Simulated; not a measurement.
CHGeO2 at 3 levels of theory: results, times and hardware

CHGeO2 (SMILES O=[C]1[O][GeH]1) has 5 atoms, and is taken here as neutral and with spin multiplicity 2. A run at the PBE0/def2-TZVPD level (180 basis functions) finished in 3.0 s, on 2 threads of an AMD EPYC 9B45 (Zen 5). Every run below took under ten seconds.

Neighbour distances: Ge–O 2.20 Å, Ge–C 2.24 Å, C–O 1.16 to 1.20 Å, Ge–H 1.63 Å. Single points, run with an electronic-structure code. Settings: unrestricted. Each one ran with 1 thread of an Arm Neoverse V1.

Method     Basis                    Energy (hartree)  Wall time  Notes
r²SCAN-D4  def2-SVP (79 functions)  −2265.60923       4.2 s      no search from other starts
HF         STO-3G (34 functions)    −2237.28711       0.52 s

No ratio is drawn from the two times, since the runs differ in settings.

Another geometry was used too. Neighbour distances: Ge–O 2.11 Å, Ge–C 2.00 Å, C–O 1.22 to 1.30 Å, Ge–H 1.61 Å. Single point, computed with an electronic-structure code. Settings: def2-TZVPD (180 functions); unrestricted. PBE0 took 3.0 s on 2 threads of an AMD EPYC 9B45 (Zen 5). Result: energy −2265.71098 hartree.

The PBE0/def2-TZVPD run was launched with:
    dft run input.yaml --threads 2 --pin off --max-ram 4350MiB --events-out events.jsonl --progress --plain --runs-dir runs

Times are wall-clock times, each measured once on a shared host, where other jobs can slow it. The program was a development build of December 2026, and later builds may differ in speed. Unless noted, its times include a search for a lower state from other starts. The results hold for the settings shown, and need not be converged.
